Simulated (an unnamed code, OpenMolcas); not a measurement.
# CCSD(T) and PBE0 for CH4FSn

CH4FSn (SMILES [CH3][SnH][F]) has 7 atoms, and is taken here as neutral and with spin multiplicity 4, which need not be its ground state. A run at the PBE0/def2-TZVPD level (169 basis functions) needed 38 s in the unnamed code, on 1 thread of an Intel Xeon at 2.5 GHz (Skylake/Cascade Lake).

Neighbour distances: Sn–F 2.06 Å, Sn–C 2.36 Å, Sn–H 2.01 Å, C–H 1.08 to 1.09 Å. Single point, computed with OpenMolcas 26.06. Settings: def2-SV(P) (62 functions); restricted open-shell; core potential; CCSD(T) (6 frozen orbitals). Result: energy −353.09322 hartree.

Another geometry was used too. Neighbour distances: Sn–F 1.96 Å, Sn–C 2.17 Å, Sn–H 1.74 Å, C–H 1.10 Å. Single point, run with the unnamed code. Settings: def2-TZVPD (169 functions); unrestricted; core potential. PBE0 took 38 s on 1 thread of an Intel Xeon at 2.5 GHz (Skylake/Cascade Lake). Result: energy −354.34901 hartree.

The PBE0/def2-TZVPD run was launched with `dft run input.yaml --threads 1 --pin off --max-ram 2610MiB --events-out events.jsonl --progress --plain --runs-dir runs`.

Times are wall-clock times, each measured once on a shared host, where other jobs can slow it. The unnamed code was a development build of December 2026, and later builds may differ in speed. Unless noted, its times include a search for a lower state from other starts. Results belong to these settings; their convergence is not shown here.
